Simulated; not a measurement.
# What PBEsol and HSE06 cost for CaHf30O64

The system is a supercell of composition CaHf30O64 with a charge of +1 per cell. A run at the HSE06 level (95 atoms, 1×1×1 shifted k mesh) took 3.6 min, on one NVIDIA H100 GPU and 4 threads of an AMD EPYC 7R13 (Zen 3). Every run below took under five minutes.

Cell: 95 atoms, edges of 10.192, 10.353 and 10.541 Å, angles of 90°, 99.6° and 90°, 11.54 Å³ per atom. Single point with forces, populations and analysis of states, computed with an electronic-structure code. Settings: plane waves to 420 eV with PAW; a 1×1×1 shifted k mesh; spin-polarised; symmetry off. HSE06 took 3.6 min on one NVIDIA H100 GPU and 4 threads of an AMD EPYC 7R13 (Zen 3). Result: gap 0.51 eV, largest force 1.807 eV/Å, net moment 1.00 μB.

At one k point in this cell, the results of HSE06 may be off. The forces show that the atoms are well away from equilibrium.

Starting cell: 95 atoms, edges of 10.192, 10.353 and 10.541 Å, angles of 90°, 99.6° and 90°, 11.54 Å³ per atom. Its atoms' positions may differ from those above. Relaxation of the atoms, computed with an electronic-structure code. Further output: populations. Settings: plane waves to 420 eV with PAW; a 1×1×1 shifted k mesh; spin-polarised; symmetry off. PBEsol took 28 s on one NVIDIA H100 GPU and 4 threads of an AMD EPYC 7R13 (Zen 3). Result: gap 0.05 eV, net moment 6.98 μB.

The HSE06 run was launched with `dft run in.yaml --threads 4 --pin off --max-ram 42750MiB --runs-dir r --events-out ev --progress --plain --backend cuda --devices 0, --max-vram 37GiB`.

Times are wall-clock times, each measured once on a host shared with other jobs, which makes it rough. Other jobs may have used the GPU too. The program was a development build of December 2026, and later builds may differ in speed. With spin, its times can include a search for a lower state. Gaps lie between the cell's highest filled and lowest empty level on the k mesh. Some runs may not have reached the lowest state. The results hold for the settings shown, and need not be converged.
